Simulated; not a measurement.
# Timings for CH3ClCuSn: HF and r²SCAN

CH3ClCuSn has 7 atoms, and is taken here with a charge of +1 and with spin multiplicity 1. A run at the r²SCAN-D4/def2-SVP level (104 basis functions) took 3.3 s, on 2 threads of an Intel Xeon Platinum 8259CL (Cascade Lake). Every run below took under ten seconds.

Neighbour distances include: Sn–Cl 2.56 Å, Sn–C 2.27 Å, C–Cl 1.83 Å, Cu–H 1.49 Å. No bond of normal length joins CH2ClSn and CuH, which come within 2.60 Å. Single points, run with an electronic-structure code. Each run used 2 threads of an Intel Xeon Platinum 8259CL (Cascade Lake).
- r²SCAN-D4 (def2-SVP, 104 functions; no search from other starts; core potential): 3.3 s; energy −2354.22306 hartree, HOMO–LUMO gap 0.91 eV
- HF (STO-3G, 62 functions): 9.0 s; energy −8077.10232 hartree

No cost ratio is given, since the runs differ in settings.

The r²SCAN-D4/def2-SVP run was launched with `dft run input.yaml --threads 2 --pin off --max-ram 4350MiB --events-out events.jsonl --progress --plain --runs-dir runs`.

Times are wall-clock times, each measured once on a host shared with other jobs, which makes it rough. The times of the program are those of a development build of December 2026. Unless noted, its times include a search for a lower state from other starts. Results belong to these settings; their convergence is not shown here.
